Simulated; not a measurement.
# How long does CAM-B3LYP take for CH4AlFS?

CH4AlFS has 8 atoms, and is taken here with a charge of +1 and with spin multiplicity 2. A run at the CAM-B3LYP/def2-TZVPP level (202 basis functions) finished in 13 s, on 2 threads of an Arm Neoverse V1.

Neighbour distances include: Al–F 1.65 Å, C–S 1.80 Å, Al–C 1.95 Å, S–H 1.35 Å. Single point with forces, run with an electronic-structure code. Settings: def2-TZVPP (202 functions); unrestricted. CAM-B3LYP took 13 s on 2 threads of an Arm Neoverse V1. Result: energy −780.75608 hartree.

Another geometry was used too. Neighbour distances include: Al–F 1.65 Å, C–S 1.80 Å, Al–C 1.95 Å, S–H 1.34 Å. Single point with forces, run with an electronic-structure code. Settings: def2-TZVPD (202 functions); unrestricted; scalar-relativistic. RPBE took 19 s on 2 threads of an Arm Neoverse V1. Result: energy −782.17877 hartree.

The CAM-B3LYP/def2-TZVPP run was launched with `dft run in.yaml --threads 2 --pin off --events-out ev --progress --plain --max-ram 4352MiB`.

Times are wall-clock times, each measured once on a shared host, where other jobs can slow it. The times of the program are those of a development build of December 2026. Unless noted, its times include a search for a lower state from other starts. The results hold for the settings shown, and need not be converged.
